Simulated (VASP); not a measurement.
# BeAl at 2 levels of theory: results, times and hardware

The system is a crystal of composition BeAl. A relaxation of cell and atoms at the r²SCAN level (2 atoms, 24×24×14 k mesh) finished in 11 min in VASP, with 1 MPI rank on an AMD EPYC (Zen 5).

Starting cell: 2 atoms, space group P-6m2, edges of 2.710, 2.710 and 4.047 Å, angles of 90°, 90° and 120°, 12.87 Å³ per atom. Relaxations of cell and atoms, run with VASP 6.6.1. Settings: a 24×24×14 k mesh; no spin polarisation.
- PBE (plane waves to 600 eV with PAW (Al, Be)): 64 s with 1 MPI rank on an Intel Xeon Platinum 8375C (Ice Lake); relaxed volume 12.83 Å³/atom, no gap
- r²SCAN (plane waves to 660 eV with PAW (Al, Be)): 11 min with 1 MPI rank on an AMD EPYC (Zen 5); relaxed volume 12.61 Å³/atom, no gap

No ratio is drawn from the two times, since the runs differ in hardware and settings. The time of r²SCAN includes a first relaxation with PBE, which took 1.7 min.

Each step of the r²SCAN run was launched with `mpirun -np 1 vasp_std > vasp.out`.

Times are wall-clock times, each measured once on a shared host, where other jobs can slow it. The results hold for the settings shown, and need not be converged.
